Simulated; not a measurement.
# The cost of calculations on C3H11N2PSi

C3H11N2PSi (SMILES P[SiH]1NCCCN1) has 18 atoms, and is taken here as neutral and with spin multiplicity 1. A run at the CCSD(T)/def2-SVP level (161 basis functions) finished in 35 s, on 4 threads of an Arm Neoverse V2. Every run below took under a minute.

Neighbour distances include: Si–P 2.28 Å, Si–N 1.73 to 1.74 Å, C–N 1.46 Å, C–C 1.53 Å. Single points, computed with an electronic-structure code. Each run used 4 threads of an Arm Neoverse V2.

| Method | Basis | Energy (hartree) | Correlation energy (hartree) | Wall time | Notes |
| --- | --- | --- | --- | --- | --- |
| MP2 | def2-TZVPP (393 functions) | −859.94762 | −1.20767 | 11 s | 15 frozen orbitals |
| CCSD(T) | def2-SVP (161 functions) | −859.34525 | −1.08674 | 35 s | 15 frozen orbitals |

No ratio is drawn from the two times, since the runs differ in settings.

Another geometry was used too. Neighbour distances include: Si–P 2.23 Å, Si–N 1.72 Å, C–N 1.45 Å, C–C 1.53 Å. Single point, run with an electronic-structure code. Settings: def2-SVP (161 functions); no search from other starts. r²SCAN-D4 took 2.7 s on 4 threads of an Arm Neoverse V2. Result: energy −860.77369 hartree.

The CCSD(T)/def2-SVP run was launched with `dft run input.yaml --threads 4 --pin off --max-ram 7830MiB --events-out events.jsonl --progress --plain --runs-dir runs`.

Times are wall-clock times, each measured once on a host shared with other jobs, which makes it rough. The program was a development build of December 2026, and later builds may differ in speed. Unless noted, its times include a search for a lower state from other starts. The results hold for the settings shown, and need not be converged.
